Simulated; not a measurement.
# C6H7Cl3HfSe: results and run times by method

C6H7Cl3HfSe has 18 atoms, and is taken here with a charge of +1 and with spin multiplicity 2. A run at the PBE0-D4/def2-TZVP level (427 basis functions) finished in 8.0 s, on one NVIDIA H100 GPU and 2 threads of an AMD EPYC 7R13 (Zen 3). Every run below took under ten seconds.

Neighbour distances include: Hf–Se 3.69 Å, Hf–Cl 2.37 to 2.38 Å, Hf–C 2.49 to 2.51 Å, C–Se 1.90 to 1.95 Å. Single points, computed with an electronic-structure code. Settings: def2-TZVP (427 functions); unrestricted; no search from other starts; density fitting; core potential. Hardware for each run: one NVIDIA H100 GPU and 2 threads of an AMD EPYC 7R13 (Zen 3).

| Method | Energy (hartree) | Wall time | Notes |
| --- | --- | --- | --- |
| PBE-D4 | −4061.95841 | 5.5 s | started from an earlier run |
| B97M-V | −4062.37920 | 8.5 s | started from an earlier run |
| PBE0-D4 | −4062.13045 | 8.0 s |  |

No ratio to PBE-D4 is drawn for B97M-V or PBE0-D4, because of different settings or a start from an earlier run.

The PBE0-D4 run was launched with `dft run in.yaml --threads 2 --pin off --events-out ev --progress --plain --max-ram 32768MiB --backend cuda --devices 0, --max-vram 18GiB`.

Each time is the wall time of a single run on a shared host, where other jobs can slow it. Other jobs may have used the GPU too. The program was a development build of December 2026, and later builds may differ in speed. The results hold for the settings shown, and need not be converged.
